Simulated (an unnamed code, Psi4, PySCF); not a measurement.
# C3H6O: results and run times by method

C3H6O (SMILES CCC=O) has 10 atoms, and is taken here as neutral and with spin multiplicity 1. A run at the CCSD(T)/cc-pVDZ level (86 basis functions) needed 19 s in the unnamed code, on 1 thread of an Arm Neoverse V2.

Neighbour distances: C–O 1.20 Å, C–C 1.50 to 1.52 Å, C–H 1.09 to 1.11 Å. Single points, run with the unnamed code. Settings: cc-pVDZ (86 functions). Each run used 1 thread of an Arm Neoverse V2.

| Method | Energy (hartree) | Correlation energy (hartree) | HOMO–LUMO gap (eV) | Wall time | Notes |
| --- | --- | --- | --- | --- | --- |
| PBE | −192.90397 | – | 3.89 | 4.8 s |  |
| SVWN5 | −191.48651 | – | 3.76 | 3.3 s |  |
| r²SCAN | −193.03831 | – | 4.46 | 9.0 s |  |
| HF | −191.96569 | – | 15.24 | 1.9 s |  |
| HSE06 | −192.91526 | – | 5.95 | 5.7 s |  |
| PBE0 | −192.92564 | – | 6.75 | 5.4 s |  |
| ωB97M-V | −193.05764 | – | 11.52 | 47 s |  |
| B2PLYP | −192.94704 | – | – | 7.5 s | 4 frozen orbitals |
| MP2 | −192.56481 | −0.59912 | – | 2.3 s | 4 frozen orbitals |
| RPA@PBE | −192.89645 | −0.96266 | – | 9.3 s | 4 frozen orbitals |
| CCSD(T) | −192.62542 | −0.65973 | – | 19 s | 4 frozen orbitals |

At the same numerical settings on the same kind of machine, B2PLYP took about 1.6 times as long as PBE, MP2 about 0.47 times and RPA@PBE about 1.9 times. A ratio under one can come from fewer iterations or a quieter host. No ratio to PBE is drawn for CCSD(T), since the runs differ in settings. MP2 gives 91 % of the correlation energy of CCSD(T).

The geometry is the same as above. Single points, run with Psi4 1.11. Settings: cc-pVDZ (86 functions).

| Method | Energy (hartree) | Correlation energy (hartree) | HOMO–LUMO gap (eV) | Dipole (D) | Notes |
| --- | --- | --- | --- | --- | --- |
| PBE | −192.90397 | – | 3.89 | 2.46 | also forces |
| r²SCAN | −193.03832 | – | 4.46 | 2.64 |  |
| HF | −191.96569 | – | 15.24 | 3.09 |  |
| B3LYP | −193.15130 | – | 6.23 | 2.59 | also forces |
| DSD-PBEP86 | −192.74896 | – | – | – | 4 frozen orbitals; density fitting for correlation |
| MP2 | −192.56481 | −0.59912 | – | – | 4 frozen orbitals |
| MP3 | −192.59569 | −0.63001 | – | – | 4 frozen orbitals |
| CCSD(T) | −192.62542 | −0.65973 | – | – | 4 frozen orbitals |

MP2 gives 91 % of the correlation energy of CCSD(T).

Neighbour distances at the start: C–O 1.23 Å, C–C 1.51 to 1.52 Å, C–H 1.09 to 1.10 Å. Geometry optimisations, run with the unnamed code. Settings: def2-TZVP (160 functions).

| Method | Energy (hartree) | Correlation energy (hartree) | Dipole (D) | Wall time | Hardware |
| --- | --- | --- | --- | --- | --- |
| LDA | −191.56279 | – | 2.70 | 5.2 s | 4 threads, Arm Neoverse V2 |
| r²SCAN | −193.10669 | – | 2.70 | 17 s | 4 threads, Intel Xeon Platinum 8259CL (Cascade Lake) |
| CAM-B3LYP | −193.12705 | – | 2.77 | 9.9 s | 4 threads, Arm Neoverse V2 |
| MP2 | −192.75128 | −0.72344 | – | 19 s | 4 threads, Intel Xeon 6975P-C (Granite Rapids) |

No ratio to LDA is drawn for r²SCAN, CAM-B3LYP or MP2, because of different hardware or possibly different numbers of steps.

Neighbour distances: C–O 1.20 Å, C–C 1.50 to 1.52 Å, C–H 1.09 to 1.11 Å. Single points, computed with PySCF 2.14.0. Settings: cc-pVDZ (86 functions). Each one ran with 1 thread of an Intel Xeon 6975P-C (Granite Rapids).

| Method | Energy (hartree) | Correlation energy (hartree) | HOMO–LUMO gap (eV) | Dipole (D) | Notes |
| --- | --- | --- | --- | --- | --- |
| PBE | −192.90397 | – | 3.89 | 2.46 |  |
| r²SCAN | −193.03831 | – | 4.46 | 2.63 |  |
| B3LYP | −193.15130 | – | 6.23 | 2.59 |  |
| B2PLYP | −192.94704 | – | – | – | 4 frozen orbitals |
| CCSD(T) | −192.62542 | −0.65973 | – | – | 4 frozen orbitals |

On like hardware and at like settings, B3LYP took about as long as PBE, B2PLYP about as long and CCSD(T) about as long.

The CCSD(T)/cc-pVDZ (unnamed code) run was launched with `dft run input.yaml --threads 1 --pin off --max-ram 3480MiB --events-out events.jsonl --progress --plain --runs-dir runs`.

Times are wall-clock times, each measured once on a shared host, where other jobs can slow it. The unnamed code was a development build of December 2026, and later builds may differ in speed. Unless noted, its times include a search for a lower state from other starts. The results hold for the settings shown, and need not be converged.
